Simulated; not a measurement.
# Timings for C5H6F2O2: r²SCAN, CCSD(T) and more

C5H6F2O2 (SMILES OC1=C(C(F)F)COC1) has 15 atoms, and is taken here as neutral and with spin multiplicity 1. A run at the CCSD(T)/def2-SVP level (156 basis functions) needed 3.5 min, on 2 threads of an Intel Xeon at 2.5 GHz (Skylake/Cascade Lake). Every run below took under five minutes.

Neighbour distances include: C–F 1.36 to 1.38 Å, C–O 1.34 to 1.42 Å, C–C 1.35 to 1.51 Å, O–H 0.97 Å. Single points, run with an electronic-structure code. Hardware for each run: 2 threads of an Intel Xeon at 2.5 GHz (Skylake/Cascade Lake).

| Method | Basis | Energy (hartree) | Correlation energy (hartree) | Wall time | Notes |
| --- | --- | --- | --- | --- | --- |
| MP2 | def2-TZVPP (363 functions) | −543.39227 | −1.76635 | 53 s | 9 frozen orbitals |
| CCSD(T) | def2-SVP (156 functions) | −542.46092 | −1.48119 | 3.5 min | 9 frozen orbitals |

No cost ratio is given, since the runs differ in settings.

Another geometry was used too. Neighbour distances include: C–F 1.36 Å, C–O 1.34 to 1.42 Å, C–C 1.33 to 1.50 Å, O–H 0.97 Å. Single point, run with an electronic-structure code. Settings: def2-SVP (156 functions); no search from other starts. r²SCAN-D4 took 8.4 s on 2 threads of an Intel Xeon at 2.5 GHz (Skylake/Cascade Lake). Result: energy −543.55521 hartree, HOMO–LUMO gap 5.09 eV.

The CCSD(T)/def2-SVP run was launched with `dft run input.yaml --threads 2 --pin off --max-ram 5220MiB --events-out events.jsonl --progress --plain --runs-dir runs`.

Times are wall-clock times, each measured once on a host shared with other jobs, which makes it rough. The program was a development build of December 2026, and later builds may differ in speed. Unless noted, its times include a search for a lower state from other starts. Results belong to these settings; their convergence is not shown here.
